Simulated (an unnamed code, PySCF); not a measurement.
# C3H4ClF: results and run times by method

C3H4ClF (SMILES C=CC(F)Cl) has 9 atoms, and is taken here as neutral and with spin multiplicity 1. A run at the CCSD(T)/def2-TZVPP level (222 basis functions) took 2.1 min in the unnamed code, on 2 threads of an AMD EPYC 7B13 (Zen 3).

Neighbour distances: C–Cl 1.79 Å, C–F 1.36 Å, C–C 1.32 to 1.49 Å, C–H 1.08 to 1.09 Å. Single points, run with the unnamed code. Each one ran with 2 threads of an AMD EPYC 7B13 (Zen 3).

| Method | Basis | Energy (hartree) | Correlation energy (hartree) | HOMO–LUMO gap (eV) | Dipole (D) | Wall time | Notes |
| --- | --- | --- | --- | --- | --- | --- | --- |
| BLYP-D4 | def2-TZVPP (222 functions) | −676.79287 | – | 5.30 | – | 2.2 s |  |
| revPBE-D4 | def2-TZVPP (222 functions) | −676.71221 | – | 5.36 | – | 2.2 s |  |
| B97M-V | def2-TZVPP (222 functions) | −676.68993 | – | 5.87 | – | 9.0 s |  |
| r²SCAN-D4 | def2-TZVPP (222 functions) | −676.70086 | – | 5.78 | 2.01 | 5.5 s | also forces |
| HSE06-D4 | def2-TZVPP (222 functions) | −676.43918 | – | 6.75 | – | 3.6 s |  |
| PBE0-D4 | def2-TZVPP (222 functions) | −676.45805 | – | 7.54 | – | 3.3 s |  |
| r²SCANh-D4 | def2-TZVPP (222 functions) | −676.68850 | – | 6.60 | – | 5.5 s |  |
| PBE-QIDH | def2-TZVPP (222 functions) | −676.33749 | – | – | – | 6.5 s | 9 frozen orbitals |
| MP2 | def2-QZVPP (418 functions) | −675.96534 | −1.00035 | – | – | 24 s | 9 frozen orbitals |
| RPA@PBE | def2-TZVPP (222 functions) | −676.36834 | −1.48090 | – | – | 6.0 s | 9 frozen orbitals |
| CCSD(T) | def2-TZVPP (222 functions) | −675.94647 | −1.00364 | – | – | 2.1 min | 9 frozen orbitals |

At the same numerical settings on the same kind of machine, PBE-QIDH/def2-TZVPP took about 3.0 times as long as BLYP-D4/def2-TZVPP, RPA@PBE/def2-TZVPP about 2.7 times and CCSD(T)/def2-TZVPP about 56 times. No ratio to BLYP-D4/def2-TZVPP is drawn for r²SCAN-D4/def2-TZVPP or MP2/def2-QZVPP, since the runs differ in settings.

Another geometry was used too. Neighbour distances: C–Cl 1.80 Å, C–F 1.36 Å, C–C 1.32 to 1.49 Å, C–H 1.08 to 1.10 Å. NMR calculations with field gradients, run with PySCF 2.14.0 (with in-house routines). Settings: density fitting. Hardware for each run: 1 thread of an Intel Xeon Platinum 8488C (Sapphire Rapids).

| Method | Basis | Mean C shielding (ppm) | Mean H shielding (ppm) | HOMO–LUMO gap (eV) | Notes |
| --- | --- | --- | --- | --- | --- |
| BP86 | pcseg-1 (94 functions) | 68.5 | 25.64 | 5.26 |  |
| PBE0 | pcSseg-1 (112 functions) | 61.7 | 25.50 | 7.51 | also fields on a grid |

The CCSD(T)/def2-TZVPP run was launched with `dft run in.yaml --threads 2 --pin off --events-out ev --progress --plain --max-ram 4352MiB`.

Times are wall-clock times, each measured once on a host shared with other jobs, which makes it rough. The unnamed code was a development build of December 2026, and later builds may differ in speed. Unless noted, its times include a search for a lower state from other starts. Results belong to these settings; their convergence is not shown here.
